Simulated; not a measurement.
# Timings for C4H4ClF2N: HF and r²SCAN

C4H4ClF2N (SMILES N#CC(F)C(F)CCl) has 12 atoms, and is taken here as neutral and with spin multiplicity 1. A run at the r²SCAN-D4/def2-SVP level (136 basis functions) finished in 1.9 s, on 4 threads of an Arm Neoverse V2.

Neighbour distances include: C–Cl 1.79 Å, C–F 1.37 to 1.38 Å, C–N 1.14 Å, C–C 1.45 to 1.54 Å. Single points, computed with an electronic-structure code. Each run used 4 threads of an Arm Neoverse V2.
- r²SCAN-D4 (def2-SVP, 136 functions; no search from other starts): 1.9 s; energy −868.74074 hartree
- HF (STO-3G, 48 functions): 0.18 s; energy −856.31304 hartree

No cost ratio is given, since the runs differ in settings.

The r²SCAN-D4/def2-SVP run was launched with `dft run input.yaml --threads 4 --pin off --max-ram 7830MiB --events-out events.jsonl --progress --plain --runs-dir runs`.

Each time is the wall time of a single run on a shared host, where other jobs can slow it. The times of the program are those of a development build of December 2026. Unless noted, its times include a search for a lower state from other starts. The results hold for the settings shown, and need not be converged.
